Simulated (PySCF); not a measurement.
# The cost of calculations on C10H15N

C10H15N (SMILES C=CC1=CCCCN1C1CC1) has 26 atoms, and is taken here as neutral and with spin multiplicity 1. An NMR calculation at the PBE0/pcSseg-1 level (262 basis functions) needed 38 s in PySCF, on 2 threads of an AMD EPYC 7B13 (Zen 3).

Neighbour distances: C–N 1.40 to 1.45 Å, C–C 1.34 to 1.52 Å, C–H 1.09 to 1.11 Å. NMR calculations, computed with PySCF 2.14.0 (with in-house routines). Settings: pcSseg-1 (262 functions); density fitting. Each run used 2 threads of an AMD EPYC 7B13 (Zen 3).
- PBE0 (also field gradients): 38 s; mean C shielding 116.9 ppm, mean H shielding 28.66 ppm, HOMO–LUMO gap 5.01 eV
- mPW1PW91: 36 s; mean C shielding 116.0 ppm, mean H shielding 28.72 ppm, HOMO–LUMO gap 5.03 eV

No ratio is drawn from the two times, since the runs differ in settings.

Times are wall-clock times, each measured once on a host shared with other jobs, which makes it rough. Results belong to these settings; their convergence is not shown here.
